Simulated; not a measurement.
What HF and r²SCAN cost for C5H11Al

C5H11Al (SMILES [CH3][AlH][CH]1CCC1) has 17 atoms, and is taken here as neutral and with spin multiplicity 1. A run at the r²SCAN-D4/def2-SVP level (143 basis functions) took 2.2 s, on 4 threads of an Arm Neoverse V1. Every run below took under ten seconds.

Neighbour distances: Al–C 1.99 to 2.01 Å, C–C 1.53 to 1.55 Å, Al–H 1.55 Å, C–H 1.09 to 1.10 Å. Single points, computed with an electronic-structure code. Each run used 4 threads of an Arm Neoverse V1.

Method     Basis                     Energy (hartree)  Wall time  Notes
r²SCAN-D4  def2-SVP (143 functions)  −439.16377        2.2 s      no search from other starts
HF         STO-3G (45 functions)     −432.45662        0.18 s

No cost ratio is given, since the runs differ in settings.

The r²SCAN-D4/def2-SVP run was launched with:
    dft run input.yaml --threads 4 --pin off --max-ram 7830MiB --events-out events.jsonl --progress --plain --runs-dir runs

Times are wall-clock times, each measured once on a shared host, where other jobs can slow it. The program was a development build of December 2026, and later builds may differ in speed. Unless noted, its times include a search for a lower state from other starts. Results belong to these settings; their convergence is not shown here.
